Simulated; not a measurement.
# Si2H2TeF: results and run times by method

Si2H2TeF (SMILES F[SiH]1[SiH]=[Te+]1) has 6 atoms, and is taken here with a charge of +1 and with spin multiplicity 1. A run at the CCSD(T)/def2-SVP level (86 basis functions) took 4.5 s, on 1 thread of an Intel Xeon 6975P-C (Granite Rapids). Every run below took under ten seconds.

Neighbour distances: Si–Te 2.38 to 2.56 Å, Si–Si 2.26 Å, Si–F 1.60 Å, Si–H 1.47 to 1.49 Å. Single points, computed with an electronic-structure code. Settings: core potential. Hardware for each run: 1 thread of an Intel Xeon 6975P-C (Granite Rapids).

| Method | Basis | Energy (hartree) | Correlation energy (hartree) | HOMO–LUMO gap (eV) | Wall time | Notes |
| --- | --- | --- | --- | --- | --- | --- |
| PBE0 | def2-TZVPD (203 functions) | −947.57486 | – | 4.38 | 7.8 s | also forces |
| MP2 | def2-TZVPP (193 functions) | −946.24982 | −0.92077 | – | 5.1 s | 15 frozen orbitals |
| CCSD(T) | def2-SVP (86 functions) | −945.49627 | −0.52334 | – | 4.5 s | 15 frozen orbitals |

No ratio to PBE0/def2-TZVPD is drawn for MP2/def2-TZVPP or CCSD(T)/def2-SVP, since the runs differ in settings.

Another geometry was used too. Neighbour distances: Si–Te 2.50 to 2.65 Å, Si–Si 2.31 Å, Si–F 1.60 Å, Si–H 1.45 to 1.47 Å. Single point, computed with an electronic-structure code. Settings: def2-SVP (86 functions); no search from other starts; core potential. r²SCAN-D4 took 1.3 s on 1 thread of an Intel Xeon 6975P-C (Granite Rapids). Result: energy −947.55875 hartree, HOMO–LUMO gap 2.73 eV.

The CCSD(T)/def2-SVP run was launched with `dft run input.yaml --threads 1 --pin off --max-ram 2610MiB --events-out events.jsonl --progress --plain --runs-dir runs`.

Times are wall-clock times, each measured once on a host shared with other jobs, which makes it rough. The program was a development build of December 2026, and later builds may differ in speed. Unless noted, its times include a search for a lower state from other starts. Results belong to these settings; their convergence is not shown here.
